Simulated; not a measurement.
# C2H6FIn at 11 levels of theory: results, times and hardware

C2H6FIn (SMILES FC[CH2][InH2]) has 10 atoms, and is taken here as neutral and with spin multiplicity 1. A run at the CCSD(T)/def2-TZVPP level (227 basis functions) took 2.4 min, on 4 threads of an Arm Neoverse V1. Every run below took under five minutes.

Neighbour distances include: In–C 2.20 Å, C–F 1.45 Å, C–C 1.50 Å, In–H 1.72 Å. Single points, computed with an electronic-structure code. Settings: core potential. Each run used 4 threads of an Arm Neoverse V1.

| Method | Basis | Energy (hartree) | Correlation energy (hartree) | HOMO–LUMO gap (eV) | Dipole (D) | Wall time | Notes |
| --- | --- | --- | --- | --- | --- | --- | --- |
| LDA | def2-TZVPP (227 functions) | −368.12005 | – | 4.30 | – | 1.1 s |  |
| revPBE-D4 | def2-TZVPP (227 functions) | −369.84812 | – | 4.45 | – | 1.8 s |  |
| B97M-V | def2-TZVPP (227 functions) | −369.81069 | – | 4.72 | – | 9.5 s |  |
| r²SCAN-D4 | def2-TZVPP (227 functions) | −369.81918 | – | 4.96 | 2.03 | 4.6 s | also forces |
| CAM-B3LYP-D4 | def2-TZVPP (227 functions) | −369.75459 | – | 8.36 | – | 3.1 s |  |
| HSE06-D4 | def2-TZVPP (227 functions) | −369.63657 | – | 5.52 | – | 2.8 s |  |
| PBE0-D4 | def2-TZVPP (227 functions) | −369.64773 | – | 6.27 | – | 2.6 s |  |
| B2PLYP | def2-TZVPP (227 functions) | −369.49141 | – | – | – | 5.0 s | 7 frozen orbitals |
| MP2 | def2-QZVPP (433 functions) | −369.05324 | −1.13123 | – | – | 17 s | 7 frozen orbitals |
| RPA@PBE | def2-TZVPP (227 functions) | −369.26068 | −1.40567 | – | – | 6.0 s | 7 frozen orbitals |
| CCSD(T) | def2-TZVPP (227 functions) | −368.86582 | −0.95331 | – | – | 2.4 min | 7 frozen orbitals |

With matching settings and hardware, B2PLYP/def2-TZVPP took about 4.4 times as long as LDA/def2-TZVPP, RPA@PBE/def2-TZVPP about 5.2 times and CCSD(T)/def2-TZVPP about 120 times. No ratio to LDA/def2-TZVPP is drawn for r²SCAN-D4/def2-TZVPP or MP2/def2-QZVPP, since the runs differ in settings.

The CCSD(T)/def2-TZVPP run was launched with `dft run in.yaml --threads 4 --pin off --events-out ev --progress --plain --max-ram 10444MiB`.

Each time is the wall time of a single run on a host shared with other jobs, which makes it rough. The program was a development build of December 2026, and later builds may differ in speed. Unless noted, its times include a search for a lower state from other starts. Results belong to these settings; their convergence is not shown here.
